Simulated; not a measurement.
The cost of calculations on Ba2Se

Ba2Se has 3 atoms, and is taken here as neutral and with spin multiplicity 5, which need not be its ground state. A run at the CCSD(T)/def2-TZVPP level (128 basis functions) took 15 s, on 4 threads of an Arm Neoverse V1, building on an earlier run. Every run below took under a minute.

Neighbour distances: Ba–Ba 4.04 Å, Ba–Se 3.21 Å. Single points, computed with an electronic-structure code. Settings: unrestricted; no search from other starts; core potential; started from an earlier run. Each run used 4 threads of an Arm Neoverse V1.

Method     Basis                       Energy (hartree)  Correlation energy (hartree)  Wall time  Notes
PBE-D4     def2-TZVP (128 functions)   −2452.18082       –                             3.4 s
revPBE-D4  def2-TZVP (128 functions)   −2452.39924       –                             4.6 s
r²SCAN-D4  def2-TZVP (128 functions)   −2452.51538       –                             18 s
B3LYP-D4   def2-TZVP (128 functions)   −2452.55894       –                             9.0 s
BHLYP-D4   def2-TZVP (128 functions)   −2452.33709       –                             11 s
LC-ωPBE    def2-TZVP (128 functions)   −2452.19889       –                             20 s
MP2        def2-TZVP (128 functions)   −2450.63921       −0.53854                      1.8 s      9 frozen orbitals
RPA@PBE    def2-TZVP (128 functions)   −2450.95436       −0.89515                      4.6 s      9 frozen orbitals
CCSD(T)    def2-TZVPP (128 functions)  −2450.69603       −0.59535                      15 s       9 frozen orbitals

No ratio to PBE-D4/def2-TZVP is drawn for the higher levels, because of different settings or a start from an earlier run.

The CCSD(T)/def2-TZVPP run was launched with:
    dft run in.yaml --threads 4 --pin off --events-out ev --progress --plain --max-ram 3916MiB

Each time is the wall time of a single run on a shared host, where other jobs can slow it. The times of the program are those of a development build of December 2026. The results hold for the settings shown, and need not be converged.
